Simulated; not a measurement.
P4: results and run times by method

P4 has 4 atoms, and is taken here with a charge of −1 and with spin multiplicity 4, which need not be its ground state. A run at the CCSD(T)/def2-TZVPPD level (192 basis functions) took 31 s, on 4 threads of an Arm Neoverse V1, building on an earlier run. Every run below took under a minute.

Neighbour distances: P–P 2.21 Å. Single points, computed with an electronic-structure code. Settings: unrestricted; no search from other starts. Each run used 4 threads of an Arm Neoverse V1.

Method        Basis                        Energy (hartree)  Correlation energy (hartree)  Wall time  Notes
LDA           def2-TZVPD (172 functions)   −1360.47841       –                             1.4 s      started from an earlier run
PBE-D4        def2-TZVPD (172 functions)   −1364.88220       –                             2.3 s      started from an earlier run
B97M-V        def2-TZVPD (172 functions)   −1365.13689       –                             9.0 s      started from an earlier run
r²SCAN-D4     def2-TZVPD (172 functions)   −1365.39126       –                             6.0 s      started from an earlier run
HF            STO-3G (36 functions)        −1347.43647       –                             0.15 s
BHLYP-D4      def2-TZVPD (172 functions)   −1365.47799       –                             4.2 s      started from an earlier run
CAM-B3LYP-D4  def2-TZVPD (172 functions)   −1365.50436       –                             4.2 s      started from an earlier run
PBE0-D4       def2-TZVPD (172 functions)   −1364.98446       –                             3.9 s      started from an earlier run
MP2           def2-TZVPD (172 functions)   −1363.55653       −0.54188                      2.1 s      20 frozen orbitals; started from an earlier run
RPA@PBE       def2-TZVPD (172 functions)   −1363.88904       −0.93485                      3.3 s      20 frozen orbitals; started from an earlier run
CCSD(T)       def2-TZVPPD (192 functions)  −1363.64462       −0.62970                      31 s       20 frozen orbitals; started from an earlier run

No ratio to PBE-D4/def2-TZVPD is drawn for the higher levels, because of different settings or a start from an earlier run. The highest filled level lies above zero in at least one run, where the extra charge is then held only by the finite basis.

The CCSD(T)/def2-TZVPPD run was launched with:
    dft run in.yaml --threads 4 --pin off --events-out ev --progress --plain --max-ram 3916MiB

Each time is the wall time of a single run on a shared host, where other jobs can slow it. The times of the program are those of a development build of December 2026. The results hold for the settings shown, and need not be converged.
